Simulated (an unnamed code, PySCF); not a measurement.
# How long does PBE0 take for C4H11BN2?

C4H11BN2 (SMILES CCN1BNCC1) has 18 atoms, and is taken here as neutral and with spin multiplicity 1. An NMR calculation at the PBE0/pcSseg-1 level (174 basis functions) needed 53 s in PySCF, on 1 thread of an Arm Neoverse N1.

Neighbour distances include: C–N 1.44 to 1.45 Å, C–C 1.52 to 1.54 Å, B–N 1.40 Å, N–H 1.00 Å. Single points, run with the unnamed code. Each run used 4 threads of an Arm Neoverse V1.

| Method | Basis | Energy (hartree) | Notes |
| --- | --- | --- | --- |
| r²SCAN-D4 | def2-SVP (153 functions) | −293.07019 | no search from other starts |
| HF | STO-3G (46 functions) | −287.99672 |  |

Another geometry was used too. Neighbour distances include: C–N 1.43 to 1.45 Å, C–C 1.53 to 1.54 Å, B–N 1.40 Å, N–H 1.00 Å. NMR calculation with field gradients and fields on a grid, run with PySCF 2.14.0 (with in-house routines). Settings: pcSseg-1 (174 functions); density fitting. PBE0 took 53 s on 1 thread of an Arm Neoverse N1. Result: mean C shielding 145.8 ppm, mean H shielding 28.94 ppm, HOMO–LUMO gap 7.16 eV.

The r²SCAN-D4/def2-SVP run was launched with `dft run input.yaml --threads 4 --pin off --max-ram 7830MiB --events-out events.jsonl --progress --plain --runs-dir runs`.

Each time is the wall time of a single run on a host shared with other jobs, which makes it rough. The unnamed code was a development build of December 2026. Results belong to these settings; their convergence is not shown here.
